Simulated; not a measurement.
# BeCl3: results and run times by method

BeCl3 has 4 atoms, and is taken here with a charge of −1 and with spin multiplicity 5, which need not be its ground state. A run at the CCSD(T)/def2-TZVPPD level (175 basis functions) needed 6.5 min, on 4 threads of an Arm Neoverse V1, building on an earlier run.

Neighbour distances: Be–Cl 2.11 Å. No bond of normal length joins BeCl2 and Cl, which come within 4.61 Å. Single points, computed with an electronic-structure code. Settings: unrestricted; no search from other starts. Each one ran with 4 threads of an Arm Neoverse V1.

| Method | Basis | Energy (hartree) | Correlation energy (hartree) | Wall time | Notes |
| --- | --- | --- | --- | --- | --- |
| LDA | def2-TZVPD (160 functions) | −1390.61046 | – | 2.6 s | started from an earlier run |
| PBE-D4 | def2-TZVPD (160 functions) | −1394.70310 | – | 5.5 s | started from an earlier run |
| r²SCAN-D4 | def2-TZVPD (160 functions) | −1395.19189 | – | 14 s | started from an earlier run |
| HF | STO-3G (32 functions) | −1377.98142 | – | 0.15 s |  |
| PBE0-D4 | def2-TZVPD (160 functions) | −1394.80866 | – | 9.0 s | started from an earlier run |
| r²SCANh-D4 | def2-TZVPD (160 functions) | −1395.18570 | – | 19 s | started from an earlier run |
| ωB97M-V | def2-TZVPD (160 functions) | −1395.19088 | – | 30 s | started from an earlier run |
| PBE-QIDH | def2-TZVPD (160 functions) | −1394.54747 | – | 8.5 s | 15 frozen orbitals; started from an earlier run |
| MP2 | def2-TZVPD (160 functions) | −1393.68556 | −0.58949 | 2.5 s | 15 frozen orbitals; started from an earlier run |
| RPA@PBE | def2-TZVPD (160 functions) | −1394.11405 | −1.10719 | 7.5 s | 15 frozen orbitals; started from an earlier run |
| CCSD(T) | def2-TZVPPD (175 functions) | −1393.78546 | −0.68927 | 6.5 min | 15 frozen orbitals; started from an earlier run |

No ratio to PBE-D4/def2-TZVPD is drawn for the higher levels, because of different settings or a start from an earlier run. The highest filled level lies above zero in at least one run, where the extra charge is then held only by the finite basis.

The CCSD(T)/def2-TZVPPD run was launched with `dft run in.yaml --threads 4 --pin off --events-out ev --progress --plain --max-ram 3916MiB`.

Each time is the wall time of a single run on a shared host, where other jobs can slow it. The program was a development build of December 2026, and later builds may differ in speed. The results hold for the settings shown, and need not be converged.
